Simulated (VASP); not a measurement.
# The cost of calculations on SnAs2

The system is a crystal of composition SnAs2. A run at the r²SCAN level (6 atoms, 6×6×9 k mesh) took 9.0 min in VASP, with 1 MPI rank on an Intel Xeon.

Cell: 6 atoms, space group P4_2/mnm, edges of 5.753, 5.753 and 3.870 Å, angles of 90°, 21.35 Å³ per atom. Single points with forces and stress, computed with VASP 6.6.1. Settings: no spin polarisation.

| Method | Basis | k mesh | Gap (eV) | Pressure (GPa) | Largest force (eV/Å) | Wall time | Hardware | Notes |
| --- | --- | --- | --- | --- | --- | --- | --- | --- |
| PBEsol | PAW (As, Sn_d), 500 eV | 3×3×5 | none | 24.3 | 0.511 | 22 s | 1 MPI rank, AMD EPYC (Zen 5) |  |
| r²SCAN | PAW (As, Sn_d), 550 eV | 6×6×9 | none | 26.3 | 0.449 | 9.0 min | 1 MPI rank, Intel Xeon | also fields on a grid |

No cost ratio is given, since the runs differ in hardware and settings. The time of r²SCAN includes a first step with PBE, which took 2.7 min.

Each step of the r²SCAN run was launched with `mpirun -np 1 vasp_std > vasp.out`.

Each time is the wall time of a single run on a shared host, where other jobs can slow it. The results hold for the settings shown, and need not be converged.
